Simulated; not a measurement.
# Timings for C2S3: PBE, PBE0 and more

The system is a crystal of composition C2S3. A run at the PBE0 level (20 atoms, 4×2×2 k mesh) needed 82 s, on 6 threads of an AMD EPYC 9R45 (Zen 5).

Starting cell: 20 atoms, space group P2_1/c, edges of 5.805, 6.638 and 10.779 Å, angles of 90°, 109.2° and 90°, 19.62 Å³ per atom. Relaxations of cell and atoms, computed with an electronic-structure code. Settings: a 4×4×2 k mesh; no spin polarisation. Each one ran with 6 threads of an AMD EPYC 9R45 (Zen 5).

| Method | Basis | Relaxed volume (Å³/atom) | Gap (eV) | Wall time |
| --- | --- | --- | --- | --- |
| LDA | PAW (an earlier set), 420 eV | 17.19 | 1.41 | 24 s |
| PBE | PAW (an earlier set), 420 eV | 25.28 | 1.89 | 44 s |
| r²SCAN | PAW (an earlier set), 500 eV | 20.60 | 1.91 | 41 s |

No ratio to PBE is drawn for r²SCAN, since the runs differ in settings.

Another cell: 20 atoms, space group P2_1/c, edges of 5.937, 6.794 and 10.790 Å, angles of 90°, 108.8° and 90°, 20.60 Å³ per atom. Single point with forces, stress, DOS, Bader charges, populations and fields on a grid, run with an electronic-structure code. Settings: plane waves to 420 eV with PAW (an earlier set); a 4×2×2 k mesh; no spin polarisation. PBE0 took 82 s on 6 threads of an AMD EPYC 9R45 (Zen 5). Result: gap 3.19 eV, pressure −0.6 GPa, largest force 0.445 eV/Å.

The PBE0 run was launched with `dft run input.yaml --threads 6 --pin off --max-ram 14336MiB --backend cpu --events-out ev --progress --plain --runs-dir out`.

Each time is the wall time of a single run on a shared host, where other jobs can slow it. The program was a development build of December 2026, and later builds may differ in speed. Gaps are read on the k mesh, which can miss the band edges. The results hold for the settings shown, and need not be converged.
